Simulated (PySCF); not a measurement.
# C8H9P at 2 levels of theory: results, times and hardware

C8H9P (SMILES C=Cc1ccpcc1C) has 18 atoms, and is taken here as neutral and with spin multiplicity 1. An NMR calculation at the PBE0/pcSseg-1 level (205 basis functions) finished in 41 s in PySCF, on 1 thread of an Intel Xeon Platinum 8488C (Sapphire Rapids). Every run below took under a minute.

Neighbour distances: C–P 1.73 Å, C–C 1.34 to 1.51 Å, C–H 1.09 to 1.10 Å. NMR calculations, computed with PySCF 2.14.0 (with in-house routines). Settings: pcSseg-1 (205 functions); density fitting. Each run used 1 thread of an Intel Xeon Platinum 8488C (Sapphire Rapids).

| Method | Mean C shielding (ppm) | Mean H shielding (ppm) | HOMO–LUMO gap (eV) | Wall time | Notes |
| --- | --- | --- | --- | --- | --- |
| PBE0 | 52.8 | 25.43 | 4.84 | 41 s | continuum solvent, cyclohexane |
| WP04 | 40.9 | 26.10 | 3.99 | 33 s |  |

No ratio is drawn from the two times, since the runs differ in settings.

Each time is the wall time of a single run on a host shared with other jobs, which makes it rough. The results hold for the settings shown, and need not be converged.
